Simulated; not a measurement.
CH2SSi at 6 levels of theory: results, times and hardware

CH2SSi (SMILES C=[Si]=S) has 5 atoms, and is taken here as neutral and with spin multiplicity 1. A run at the CCSD(T)/def2-TZVPP level (143 basis functions) finished in 9.5 s, on 2 threads of an Arm Neoverse V1.

Neighbour distances: Si–S 1.92 Å, Si–C 1.68 Å, C–H 1.08 Å. Single points, computed with an electronic-structure code. Settings: def2-TZVPP (143 functions). Hardware for each run: 2 threads of an Arm Neoverse V1.

Method     Energy (hartree)  Correlation energy (hartree)  HOMO–LUMO gap (eV)  Wall time  Notes
PBE-D4     −726.61982        –                             –                   1.2 s
r²SCAN-D4  −726.90784        –                             –                   2.6 s
B3LYP-D4   −727.02869        –                             –                   1.6 s
PBE0-D4    −726.67601        –                             4.67                1.4 s
ωB97M-V    −726.92437        –                             –                   5.5 s
CCSD(T)    −725.97352        −0.49404                      –                   9.5 s      11 frozen orbitals

With matching settings and hardware, r²SCAN-D4 took about 2.1 times as long as PBE-D4, ωB97M-V about 4.4 times and CCSD(T) about 7.6 times.

The CCSD(T) run was launched with:
    dft run in.yaml --threads 2 --pin off --events-out ev --progress --plain --max-ram 4352MiB

Times are wall-clock times, each measured once on a host shared with other jobs, which makes it rough. The times of the program are those of a development build of December 2026. Unless noted, its times include a search for a lower state from other starts. Results belong to these settings; their convergence is not shown here.
